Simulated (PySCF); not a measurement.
# Timings for C3H11BrSi2: KT3 and mPW1PW91

C3H11BrSi2 (SMILES CC(C)[SiH2][SiH2]Br) has 17 atoms, and is taken here as neutral and with spin multiplicity 1. An NMR calculation at the mPW1PW91/pcSseg-1 level (195 basis functions) took 41 s in PySCF, on 1 thread of an Arm Neoverse V1.

Neighbour distances include: Si–Br 2.24 Å, Si–Si 2.31 Å, Si–C 1.91 Å, C–C 1.53 Å. NMR calculation with field gradients and fields on a grid, computed with PySCF 2.14.0 (with in-house routines). Settings: pcSseg-1 (195 functions); density fitting; continuum solvent, benzene. mPW1PW91 took 41 s on 1 thread of an Arm Neoverse V1. Result: mean C shielding 166.6 ppm, mean H shielding 29.26 ppm, HOMO–LUMO gap 7.04 eV.

Another geometry was used too. Neighbour distances include: Si–Br 2.25 Å, Si–Si 2.33 Å, Si–C 1.93 Å, C–C 1.55 Å. NMR calculation, run with PySCF 2.14.0 (with in-house routines). Settings: 6-31G* (132 functions); density fitting. KT3 took 26 s on 1 thread of an Arm Neoverse V1. Result: mean C shielding 168.6 ppm, mean H shielding 29.95 ppm, HOMO–LUMO gap 5.04 eV.

Times are wall-clock times, each measured once on a host shared with other jobs, which makes it rough. The results hold for the settings shown, and need not be converged.
